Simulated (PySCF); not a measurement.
# How long does PBE0 take for C2H3ClNNa?

C2H3ClNNa has 8 atoms, and is taken here as neutral and with spin multiplicity 1. An NMR calculation at the PBE0/pcSseg-2 level (221 basis functions) took 44 s in PySCF, on 1 thread of an Arm Neoverse N1. Every run below took under a minute.

Neighbour distances include: Na–Cl 2.44 Å, Na–N 2.38 Å, Na–C 2.88 Å, C–N 1.16 Å. TDDFT calculation with polarisability, run with PySCF 2.14.0 (with in-house routines). Settings: def2-SVPD (129 functions); density fitting. CAM-B3LYP (6 singlets and 2 triplets) took 20 s on 1 thread of an Arm Neoverse N1. Result: lowest singlet excitation 4.96 eV, HOMO–LUMO gap 7.49 eV.

The geometry is the same as above. NMR calculation with field gradients, run with PySCF 2.14.0 (with in-house routines). Settings: pcSseg-2 (221 functions); density fitting. PBE0 took 44 s on 1 thread of an Arm Neoverse N1. Result: mean C shielding 112.2 ppm, mean H shielding 28.46 ppm, HOMO–LUMO gap 5.59 eV.

Times are wall-clock times, each measured once on a host shared with other jobs, which makes it rough. The results hold for the settings shown, and need not be converged.
